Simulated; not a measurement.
# CBeO2Te at 3 levels of theory: results, times and hardware

CBeO2Te has 5 atoms, and is taken here as neutral and with spin multiplicity 1. A run at the CCSD(T)/def2-TZVPP level (162 basis functions) needed 15 s, on 2 threads of an Arm Neoverse V1. Every run below took under a minute.

Neighbour distances: Be–Te 2.10 Å, C–O 1.17 to 1.19 Å, Be–O 1.61 Å. Single points, run with an electronic-structure code. Settings: core potential. Hardware for each run: 2 threads of an Arm Neoverse V1.

| Method | Basis | Energy (hartree) | Correlation energy (hartree) | HOMO–LUMO gap (eV) | Dipole (D) | Wall time | Notes |
| --- | --- | --- | --- | --- | --- | --- | --- |
| PBE0 | def2-TZVPD (198 functions) | −471.21851 | – | 3.02 | 8.65 | 5.7 s | also forces |
| CCSD(T) | def2-TZVPP (162 functions) | −470.48748 | −1.13738 | – | – | 15 s | 7 frozen orbitals |

No ratio is drawn from the two times, since the runs differ in settings.

Another geometry was used too. Neighbour distances: Be–Te 2.12 Å, C–O 1.17 Å, Be–O 1.54 Å. Single point, computed with an electronic-structure code. Settings: def2-SVP (77 functions); no search from other starts; core potential. r²SCAN-D4 took 1.4 s on 2 threads of an Arm Neoverse V1. Result: energy −471.19564 hartree.

The CCSD(T)/def2-TZVPP run was launched with `dft run input.yaml --threads 2 --pin off --max-ram 4350MiB --events-out events.jsonl --progress --plain --runs-dir runs`.

Each time is the wall time of a single run on a shared host, where other jobs can slow it. The times of the program are those of a development build of December 2026. Unless noted, its times include a search for a lower state from other starts. The results hold for the settings shown, and need not be converged.
